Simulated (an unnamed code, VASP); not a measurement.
# How long does r²SCAN take for BeTeSe3?

The system is a crystal of composition BeTeSe3. A relaxation of cell and atoms at the r²SCAN+rVV10 level (10 atoms, 4×4×4 k mesh) took 41 min in VASP, with 1 MPI rank on an Intel Xeon.

Starting cell: 10 atoms, space group Pm-3m, edges of 7.406 Å, angles of 60°, 28.72 Å³ per atom. Relaxation of cell and atoms, computed with VASP 6.6.1. Settings: plane waves to 660 eV with PAW (Be, Se, Te); a 4×4×4 k mesh; no spin polarisation. r²SCAN+rVV10 took 41 min with 1 MPI rank on an Intel Xeon. Result: relaxed volume 29.26 Å³/atom, no gap.

The time of r²SCAN+rVV10 includes a first relaxation with PBE, which took 4.0 min.

Starting cell: 10 atoms, space group Fm-3m, edges of 7.249 Å, angles of 60°, 26.94 Å³ per atom. Relaxation of cell and atoms, run with the unnamed code. Further output: fields on a grid. Settings: plane waves to 420 eV with PAW; a 4×4×4 k mesh; no spin polarisation; PBEsol. Result: relaxed volume 28.72 Å³/atom, no gap.

Each step of the r²SCAN+rVV10 run was launched with `mpirun -np 1 vasp_std > vasp.out`.

Times are wall-clock times, each measured once on a host shared with other jobs, which makes it rough. The unnamed code was a development build of December 2026. Results belong to these settings; their convergence is not shown here.
